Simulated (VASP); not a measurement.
# How long does r²SCAN take for ZrH2?

The system is a crystal of composition ZrH2. A relaxation of cell and atoms at the r²SCAN level (6 atoms, 5×5×8 k mesh) finished in 19 min in VASP, with 1 MPI rank on an AMD EPYC (Zen 5).

Starting cell: 6 atoms, space group P4_2/mnm, edges of 4.530, 4.530 and 2.945 Å, angles of 90°, 10.07 Å³ per atom. Relaxations of cell and atoms, run with VASP 6.6.1. Settings: plane waves to 600 eV with PAW (H, Zr_sv); no spin polarisation. Each run used 1 MPI rank on an AMD EPYC (Zen 5).

| Method | k mesh | Relaxed volume (Å³/atom) | Gap (eV) | Wall time |
| --- | --- | --- | --- | --- |
| LDA | 10×10×15 | 9.52 | none | 18 min |
| r²SCAN | 5×5×8 | 10.25 | none | 19 min |

No cost ratio is given, since the runs differ in settings. The time of r²SCAN includes a first step with PBE, which took 19 s.

Each step of the r²SCAN run was launched with `mpirun -np 1 vasp_std > vasp.out`.

Each time is the wall time of a single run on a host shared with other jobs, which makes it rough. Results belong to these settings; their convergence is not shown here.
